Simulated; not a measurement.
# CH5CuN: results and run times by method

CH5CuN has 8 atoms, and is taken here as neutral and with spin multiplicity 4, which need not be its ground state. A run at the CCSD(T)/def2-QZVPP level (364 basis functions) finished in 1.9 min, on one NVIDIA H100 GPU and 1 thread of an AMD EPYC 7R13 (Zen 3). Every run below took under five minutes.

Neighbour distances: Cu–N 1.92 Å, Cu–C 2.05 Å, N–H 1.03 Å, C–H 1.10 Å. Single points, run with an electronic-structure code. Settings: unrestricted.

| Method | Basis | Energy (hartree) | Correlation energy (hartree) | Wall time | Hardware | Notes |
| --- | --- | --- | --- | --- | --- | --- |
| PBE | def2-TZVP (137 functions) | −1735.91558 | – | 10 s | 1 thread, AMD EPYC 7R13 (Zen 3) |  |
| r²SCAN | def2-TZVP (137 functions) | −1736.22084 | – | 16 s | 1 thread, AMD EPYC 7R13 (Zen 3) |  |
| B3LYP | def2-TZVP (137 functions) | −1736.33073 | – | 10 s | 1 thread, AMD EPYC 7R13 (Zen 3) |  |
| PBE0 | def2-TZVP (137 functions) | −1735.90967 | – | 9.0 s | 1 thread, AMD EPYC 7R13 (Zen 3) |  |
| ωB97M-V | def2-TZVP (137 functions) | −1736.11437 | – | 31 s | 1 thread, AMD EPYC 7R13 (Zen 3) |  |
| B2PLYP | def2-TZVP (137 functions) | −1735.86601 | – | 19 s | 1 thread, AMD EPYC 7R13 (Zen 3) | 11 frozen orbitals |
| CCSD(T) | def2-TZVPP (196 functions) | −1734.94055 | −0.83957 | 40 s | 1 × NVIDIA H100 + 1 thread, AMD EPYC 7R13 (Zen 3) | 11 frozen orbitals |
| CCSD(T) | def2-QZVPP (364 functions) | −1735.03777 | −0.89003 | 1.9 min | 1 × NVIDIA H100 + 1 thread, AMD EPYC 7R13 (Zen 3) | 11 frozen orbitals |

No ratio to PBE/def2-TZVP is drawn for the higher levels, because of different hardware or settings or searches for a lower state. The T1 diagnostic reaches 0.069, so coupled cluster is less dependable here than usual.

The CCSD(T)/def2-QZVPP run was launched with `dft run in.yaml --threads 1 --pin off --events-out ev --progress --plain --max-ram 24576MiB --backend cuda --devices 0, --max-vram 18GiB`.

Times are wall-clock times, each measured once on a host shared with other jobs, which makes it rough. Other jobs may have used the GPU too. The times of the program are those of a development build of December 2026. Unless noted, its times include a search for a lower state from other starts. Results belong to these settings; their convergence is not shown here.
